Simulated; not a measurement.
# How long does HSE06 take for Mg31O33?

The system is a supercell of composition Mg31O33 with a charge of +1 per cell. A run at the HSE06 level (64 atoms, 1×1×1 shifted k mesh) needed 58 s, on one NVIDIA GB300 GPU and 8 threads of an Arm Neoverse V2. Every run below took under a minute.

Cell: 64 atoms, edges of 8.429 Å, angles of 90°, 9.36 Å³ per atom. Single point with forces, populations and analysis of states, run with an electronic-structure code. Settings: plane waves to 420 eV with PAW; a 1×1×1 shifted k mesh; spin-polarised; symmetry off. HSE06 took 58 s on one NVIDIA GB300 GPU and 8 threads of an Arm Neoverse V2. Result: gap 0.56 eV, largest force 0.878 eV/Å, net moment 1.00 μB.

The forces show that the atoms are well away from equilibrium.

Starting cell: 64 atoms, edges of 8.429 Å, angles of 90°, 9.36 Å³ per atom. Its atoms' positions may differ from those above. Relaxation of the atoms, run with an electronic-structure code. Further output: populations. Settings: plane waves to 420 eV with PAW; a 1×1×1 shifted k mesh; spin-polarised; symmetry off. PBEsol took 27 s on one NVIDIA GB300 GPU and 8 threads of an Arm Neoverse V2. Result: gap 0.14 eV, net moment 1.00 μB.

The HSE06 run was launched with `dft run in.yaml --threads 8 --pin off --max-ram 118750MiB --runs-dir r --events-out ev --progress --plain --backend cuda --devices 0,`.

Times are wall-clock times, each measured once on a host shared with other jobs, which makes it rough. Other jobs may have used the GPU too. The program was a development build of December 2026, and later builds may differ in speed. With spin, its times can include a search for a lower state. Gaps lie between the cell's highest filled and lowest empty level on the k mesh. The 1×1×1 mesh is coarse, and a denser one would cost more. Some runs may not have reached the lowest state. The results hold for the settings shown, and need not be converged.
